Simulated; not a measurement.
What PBE and B3LYP cost for Si7

Si7 has 7 atoms, and is taken here as neutral and with spin multiplicity 3, which need not be its ground state. A run at the B3LYP-D4/def2-TZVP level (259 basis functions) needed 24 s, on 4 threads of an Arm Neoverse V1, building on an earlier run. Every run below took under a minute.

Neighbour distances: Si–Si 2.40 to 2.65 Å. Single points, computed with an electronic-structure code. Settings: def2-TZVP (259 functions); unrestricted; no search from other starts. Hardware for each run: 4 threads of an Arm Neoverse V1.

Method    Energy (hartree)  Wall time  Notes
PBE-D4    −2025.47601       8.5 s      started from an earlier run
B3LYP-D4  −2026.55790       24 s       started from an earlier run
PBE0-D4   −2025.62514       31 s

No ratio to PBE-D4 is drawn for B3LYP-D4 or PBE0-D4, because of different settings or a start from an earlier run.

The B3LYP-D4 run was launched with:
    dft run in.yaml --threads 4 --pin off --events-out ev --progress --plain --max-ram 4787MiB

Each time is the wall time of a single run on a shared host, where other jobs can slow it. The times of the program are those of a development build of December 2026. The results hold for the settings shown, and need not be converged.
